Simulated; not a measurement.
# How long does CCSD take for C3H6SSe?

C3H6SSe (SMILES [SeH]C1CCS1) has 11 atoms, and is taken here as neutral and with spin multiplicity 3, which need not be its ground state. A run at the CCSD/6-31G level (79 basis functions) finished in 24 s, on 4 threads of an Intel Xeon 6975P-C (Granite Rapids). Every run below took under a minute.

Neighbour distances include: C–Se 1.96 Å, C–S 1.82 to 1.83 Å, C–C 1.53 Å, Se–H 1.47 Å. Single points, run with an electronic-structure code. Settings: unrestricted. Each run used 4 threads of an Intel Xeon 6975P-C (Granite Rapids).

| Method | Basis | Energy (hartree) | Correlation energy (hartree) | Dipole (D) | Wall time | Notes |
| --- | --- | --- | --- | --- | --- | --- |
| B97 | 6-31G* (104 functions) | −2916.96639 | – | 2.56 | 22 s | also forces |
| CCSD | 6-31G (79 functions) | −2914.34043 | −0.55320 | – | 24 s | 17 frozen orbitals |

No cost ratio is given, since the runs differ in settings.

The CCSD/6-31G run was launched with `dft run in.yaml --threads 4 --pin off --events-out ev --progress --plain --max-ram 10444MiB`.

Each time is the wall time of a single run on a host shared with other jobs, which makes it rough. The times of the program are those of a development build of December 2026. Unless noted, its times include a search for a lower state from other starts. The results hold for the settings shown, and need not be converged.
